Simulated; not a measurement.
# C3H10AuPS at 8 levels of theory: results, times and hardware

C3H10AuPS has 16 atoms, and is taken here as neutral and with spin multiplicity 1. A run at the RPA@PBE/def2-TZVP level (267 basis functions) took 8.5 s, on 4 threads of an Arm Neoverse V2, building on an earlier run.

Neighbour distances include: Au–S 2.30 Å, Au–P 2.29 Å, C–S 1.82 Å, C–P 1.83 Å. Single points, computed with an electronic-structure code. Settings: def2-TZVP (267 functions); no search from other starts; core potential; started from an earlier run. Hardware for each run: 4 threads of an Arm Neoverse V2.

| Method | Energy (hartree) | Correlation energy (hartree) | HOMO–LUMO gap (eV) | Dipole (D) | Wall time | Notes |
| --- | --- | --- | --- | --- | --- | --- |
| PBE-D4 | −995.32067 | – | 2.95 | 6.91 | 3.4 s | also forces |
| r²SCAN-D4 | −995.70421 | – | 3.38 | – | 6.0 s |  |
| HF | −992.61525 | – | 9.60 | – | 3.1 s |  |
| PBE0-D4 | −995.35771 | – | 4.70 | – | 4.8 s |  |
| r²SCANh-D4 | −995.67133 | – | 4.02 | – | 7.5 s |  |
| B2PLYP | −995.18863 | – | – | – | 8.0 s | 13 frozen orbitals |
| MP2 | −993.92029 | −1.30503 | – | – | 4.3 s | 13 frozen orbitals |
| RPA@PBE | −994.54977 | −2.01782 | – | – | 8.5 s | 13 frozen orbitals |

No ratio to PBE-D4 is drawn for the higher levels, since the runs differ in settings.

The RPA@PBE run was launched with `dft run in.yaml --threads 4 --pin off --events-out ev --progress --plain --max-ram 4787MiB`.

Each time is the wall time of a single run on a host shared with other jobs, which makes it rough. The program was a development build of December 2026, and later builds may differ in speed. The results hold for the settings shown, and need not be converged.
